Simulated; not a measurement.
# How long does CCSD(T) take for C2H10NPSi?

C2H10NPSi (SMILES C[SiH](C)NP) has 15 atoms, and is taken here as neutral and with spin multiplicity 1. A run at the CCSD(T)/def2-TZVPP level (317 basis functions) took 16 s, on one NVIDIA H100 GPU and 2 threads of an AMD EPYC 7R13 (Zen 3).

Neighbour distances include: P–N 1.70 Å, Si–N 1.74 Å, Si–C 1.86 to 1.87 Å, P–H 1.42 to 1.43 Å. Single points, run with an electronic-structure code. Each one ran with one NVIDIA H100 GPU and 2 threads of an AMD EPYC 7R13 (Zen 3).

| Method | Basis | Energy (hartree) | Correlation energy (hartree) | HOMO–LUMO gap (eV) | Dipole (D) | Wall time | Notes |
| --- | --- | --- | --- | --- | --- | --- | --- |
| PBE-D4 | def2-TZVPP (317 functions) | −767.46304 | – | 5.34 | 1.52 | 11 s | also forces |
| r²SCAN-D4 | def2-TZVPP (317 functions) | −767.82082 | – | 5.96 | 1.56 | 9.5 s | also forces |
| B3LYP-D4 | def2-TZVPP (317 functions) | −768.02488 | – | 6.99 | 1.42 | 16 s | also forces |
| PBE0-D4 | def2-TZVPP (317 functions) | −767.54536 | – | 7.43 | – | 12 s |  |
| ωB97X-V | def2-TZVPP (317 functions) | −767.81682 | – | 11.79 | – | 15 s |  |
| B2PLYP | def2-TZVPP (317 functions) | −767.58303 | – | – | – | 12 s | 13 frozen orbitals |
| MP2 | def2-QZVPP (611 functions) | −766.74610 | −0.90965 | – | – | 16 s | 13 frozen orbitals |
| CCSD(T) | def2-TZVPP (317 functions) | −766.76284 | −0.95256 | – | – | 16 s | 13 frozen orbitals |

No ratio to PBE-D4/def2-TZVPP is drawn for the higher levels, because of different settings or a GPU on a shared host.

The CCSD(T)/def2-TZVPP run was launched with `dft run in.yaml --threads 2 --pin off --events-out ev --progress --plain --max-ram 32768MiB --backend cuda --devices 0, --max-vram 18GiB`.

Times are wall-clock times, each measured once on a shared host, where other jobs can slow it. Other jobs may have used the GPU too. The program was a development build of December 2026, and later builds may differ in speed. Unless noted, its times include a search for a lower state from other starts. Results belong to these settings; their convergence is not shown here.
